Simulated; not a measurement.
# What PBE and CCSD(T) cost for CH5CuN

CH5CuN has 8 atoms, and is taken here with a charge of +1 and with spin multiplicity 1. A run at the CCSD(T)/def2-TZVPPD level (226 basis functions) finished in 20 s, on 4 threads of an Intel Xeon 6975P-C (Granite Rapids). Every run below took under a minute.

Neighbour distances: Cu–N 1.94 Å, C–N 1.49 Å, N–H 1.02 Å, C–H 1.09 Å. Single points, computed with an electronic-structure code. Hardware for each run: 4 threads of an Intel Xeon 6975P-C (Granite Rapids).

| Method | Basis | Energy (hartree) | Correlation energy (hartree) | Wall time | Notes |
| --- | --- | --- | --- | --- | --- |
| PBE-D4 | def2-TZVPPD (226 functions) | −1735.82886 | – | 0.95 s |  |
| revPBE-D4 | def2-TZVPPD (226 functions) | −1736.08274 | – | 1.1 s |  |
| B97M-V | def2-TZVPPD (226 functions) | −1735.84244 | – | 3.3 s |  |
| r²SCAN-D4 | def2-TZVPPD (226 functions) | −1736.12180 | – | 1.6 s |  |
| HF | STO-3G (33 functions) | −1714.23101 | – | 0.40 s |  |
| B3LYP-D4 | def2-TZVPPD (226 functions) | −1736.25942 | – | 1.4 s |  |
| HSE06-D4 | def2-TZVPPD (226 functions) | −1735.83461 | – | 1.4 s |  |
| ωB97M-V | def2-TZVPPD (226 functions) | −1736.05880 | – | 3.7 s |  |
| B2PLYP | def2-TZVPPD (226 functions) | −1735.83944 | – | 3.1 s | 11 frozen orbitals |
| MP2 | def2-QZVPPD (391 functions) | −1734.99166 | −0.93593 | 9.5 s | 11 frozen orbitals |
| CCSD(T) | def2-TZVPPD (226 functions) | −1734.88679 | −0.87558 | 20 s | 11 frozen orbitals |

At the same numerical settings on the same kind of machine, ωB97M-V/def2-TZVPPD took about 3.5 times as long as revPBE-D4/def2-TZVPPD, B2PLYP/def2-TZVPPD about 3.0 times and CCSD(T)/def2-TZVPPD about 19 times. No ratio to revPBE-D4/def2-TZVPPD is drawn for MP2/def2-QZVPPD, since the runs differ in settings.

The CCSD(T)/def2-TZVPPD run was launched with `dft run in.yaml --threads 4 --pin off --events-out ev --progress --plain --max-ram 9574MiB`.

Times are wall-clock times, each measured once on a shared host, where other jobs can slow it. The times of the program are those of a development build of December 2026. Unless noted, its times include a search for a lower state from other starts. Results belong to these settings; their convergence is not shown here.
